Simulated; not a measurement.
# B3N3H5OCl: results and run times by method

B3N3H5OCl (SMILES OB1NBNB(Cl)N1) has 13 atoms, and is taken here as neutral and with spin multiplicity 1. A run at the CCSD(T)/def2-SVP level (141 basis functions) finished in 18 s, on 2 threads of an Intel Xeon 6975P-C (Granite Rapids). Every run below took under a minute.

Neighbour distances include: B–Cl 1.78 Å, B–O 1.37 Å, B–N 1.42 to 1.44 Å, O–H 0.96 Å. Single points, computed with an electronic-structure code. Hardware for each run: 2 threads of an Intel Xeon 6975P-C (Granite Rapids).
- MP2 (def2-TZVPP, 329 functions; 12 frozen orbitals): 9.6 s; energy −776.51406 hartree, correlation energy −1.31608 hartree
- CCSD(T) (def2-SVP, 141 functions; 12 frozen orbitals): 18 s; energy −775.80651 hartree, correlation energy −1.12448 hartree

No cost ratio is given, since the runs differ in settings.

Another geometry was used too. Neighbour distances include: B–Cl 1.74 Å, B–O 1.36 Å, B–N 1.41 to 1.43 Å, O–H 0.96 Å. Single point, run with an electronic-structure code. Settings: def2-SVP (141 functions); no search from other starts. r²SCAN-D4 took 1.7 s on 2 threads of an Intel Xeon 6975P-C (Granite Rapids). Result: energy −777.02793 hartree, HOMO–LUMO gap 6.77 eV.

The CCSD(T)/def2-SVP run was launched with `dft run input.yaml --threads 2 --pin off --max-ram 5220MiB --events-out events.jsonl --progress --plain --runs-dir runs`.

Each time is the wall time of a single run on a shared host, where other jobs can slow it. The times of the program are those of a development build of December 2026. Unless noted, its times include a search for a lower state from other starts. Results belong to these settings; their convergence is not shown here.
